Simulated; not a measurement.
How long does r²SCAN take for SnGeH4?

SnGeH4 (SMILES [GeH][SnH3]) has 6 atoms, and is taken here as neutral and with spin multiplicity 1. A run at the r²SCAN-D4/def2-SVP level (78 basis functions) took 1.9 s, on 1 thread of an Arm Neoverse V1. Every run below took under ten seconds.

Neighbour distances: Sn–Ge 2.66 Å, Sn–H 1.69 Å, Ge–H 1.61 Å. Single points, run with an electronic-structure code. Hardware for each run: 1 thread of an Arm Neoverse V1.

Method     Basis                    Energy (hartree)  Wall time  Notes
r²SCAN-D4  def2-SVP (78 functions)  −2293.44054       1.9 s      no search from other starts; core potential
HF         STO-3G (49 functions)    −8017.31775       0.58 s

No cost ratio is given, since the runs differ in settings.

The r²SCAN-D4/def2-SVP run was launched with:
    dft run input.yaml --threads 1 --pin off --max-ram 2610MiB --events-out events.jsonl --progress --plain --runs-dir runs

Times are wall-clock times, each measured once on a host shared with other jobs, which makes it rough. The program was a development build of December 2026, and later builds may differ in speed. Unless noted, its times include a search for a lower state from other starts. The results hold for the settings shown, and need not be converged.
